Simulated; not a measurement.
What PBE and RPA@PBE cost for C26H20N2

C26H20N2 (SMILES Cc1cc(-c2ccccc2)c2ccc3c(-c4ccccc4)cc(C)nc3c2n1) has 48 atoms, and is taken here as neutral and with spin multiplicity 1. A run at the RPA@PBE/def2-SVP level (492 basis functions) took 9.5 s, on one NVIDIA H100 GPU and 2 threads of an AMD EPYC 7R13 (Zen 3), building on an earlier run.

Neighbour distances: C–N 1.33 to 1.35 Å, C–C 1.37 to 1.51 Å, C–H 1.10 to 1.11 Å. Single points, run with an electronic-structure code. Each one ran with one NVIDIA H100 GPU and 2 threads of an AMD EPYC 7R13 (Zen 3).

Method      Basis                      Energy (hartree)  Correlation energy (hartree)  HOMO–LUMO gap (eV)  Dipole (D)  Wall time  Notes
PBE-D4      def2-TZVP (988 functions)  −1111.39540       –                             3.06                –           9.1 s      no search from other starts; density fitting; started from an earlier run
r²SCAN-D4   def2-TZVP (988 functions)  −1112.12922       –                             3.47                –           9.5 s      no search from other starts; density fitting; started from an earlier run
HF          def2-TZVP (988 functions)  −1105.51554       –                             9.62                –           4.5 s      no search from other starts; density fitting; started from an earlier run
B3LYP-D4    6-31G (292 functions)      −1112.19033       –                             4.67                –           5.5 s      no search from other starts; started from an earlier run
PBE0-D4     def2-TZVP (988 functions)  −1111.47439       –                             4.86                2.71        9.0 s      no search from other starts; density fitting; started from an earlier run; also forces
r²SCAN0-D4  def2-TZVP (988 functions)  −1111.99562       –                             4.99                –           9.6 s      no search from other starts; density fitting; started from an earlier run
PBE-QIDH    STO-3G (160 functions)     −1096.37009       –                             –                   –           5.5 s      28 frozen orbitals; density fitting; also forces
MP2         def2-SVP (492 functions)   −1108.04813       −3.71171                      –                   –           7.0 s      28 frozen orbitals; no search from other starts; started from an earlier run
RPA@PBE     def2-SVP (492 functions)   −1109.85743       −5.71349                      –                   –           9.5 s      28 frozen orbitals; no search from other starts; started from an earlier run

No ratio to PBE-D4/def2-TZVP is drawn for the higher levels, because of different settings or a start from an earlier run.

The RPA@PBE/def2-SVP run was launched with:
    dft run in.yaml --threads 2 --pin off --events-out ev --progress --plain --max-ram 20480MiB --backend cuda --devices 0, --max-vram 18GiB

Each time is the wall time of a single run on a shared host, where other jobs can slow it. Other jobs may have used the GPU too. The program was a development build of December 2026, and later builds may differ in speed. Unless noted, its times include a search for a lower state from other starts. Results belong to these settings; their convergence is not shown here.
